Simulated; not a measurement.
# Timings for C2H9BOS: LDA, CCSD(T) and more

C2H9BOS has 14 atoms, and is taken here as neutral and with spin multiplicity 1. A run at the CCSD(T)/def2-TZVPP level (292 basis functions) finished in 4.6 min, on 4 threads of an Arm Neoverse V2. Every run below took under five minutes.

Neighbour distances include: B–O 1.37 Å, B–C 1.57 Å, S–H 1.34 Å, O–H 0.96 Å. No bond of normal length joins C2H7BO and H2S, which come within 2.45 Å. Single points, run with an electronic-structure code. Each run used 4 threads of an Arm Neoverse V2.

| Method | Basis | Energy (hartree) | Correlation energy (hartree) | HOMO–LUMO gap (eV) | Dipole (D) | Wall time | Notes |
| --- | --- | --- | --- | --- | --- | --- | --- |
| LDA | def2-TZVPP (292 functions) | −577.05903 | – | 5.43 | – | 1.5 s |  |
| BLYP-D4 | def2-TZVPP (292 functions) | −579.98477 | – | 5.49 | – | 2.5 s |  |
| B97M-V | def2-TZVPP (292 functions) | −579.94364 | – | 6.23 | – | 10 s |  |
| r²SCAN-D4 | def2-TZVPP (292 functions) | −579.91853 | – | 6.30 | 1.44 | 5.5 s | also forces |
| HSE06-D4 | def2-TZVPP (292 functions) | −579.68021 | – | 6.99 | – | 3.8 s |  |
| LC-ωPBE | def2-TZVPP (292 functions) | −579.82960 | – | 12.66 | – | 3.0 s |  |
| PBE0-D4 | def2-TZVPP (292 functions) | −579.69901 | – | 7.76 | – | 3.7 s |  |
| B2PLYP | def2-TZVPP (292 functions) | −579.76810 | – | – | – | 6.5 s | 9 frozen orbitals |
| MP2 | def2-QZVPP (568 functions) | −579.19352 | −0.95977 | – | – | 29 s | 9 frozen orbitals |
| RPA@PBE | def2-TZVPP (292 functions) | −579.67000 | −1.50807 | – | – | 7.0 s | 9 frozen orbitals |
| CCSD(T) | def2-TZVPP (292 functions) | −579.20483 | −0.99121 | – | – | 4.6 min | 9 frozen orbitals |

On like hardware and at like settings, B2PLYP/def2-TZVPP took about 4.3 times as long as LDA/def2-TZVPP, RPA@PBE/def2-TZVPP about 4.7 times and CCSD(T)/def2-TZVPP about 180 times. No ratio to LDA/def2-TZVPP is drawn for r²SCAN-D4/def2-TZVPP or MP2/def2-QZVPP, since the runs differ in settings.

The CCSD(T)/def2-TZVPP run was launched with `dft run in.yaml --threads 4 --pin off --events-out ev --progress --plain --max-ram 10444MiB`.

Times are wall-clock times, each measured once on a shared host, where other jobs can slow it. The program was a development build of December 2026, and later builds may differ in speed. Unless noted, its times include a search for a lower state from other starts. The results hold for the settings shown, and need not be converged.
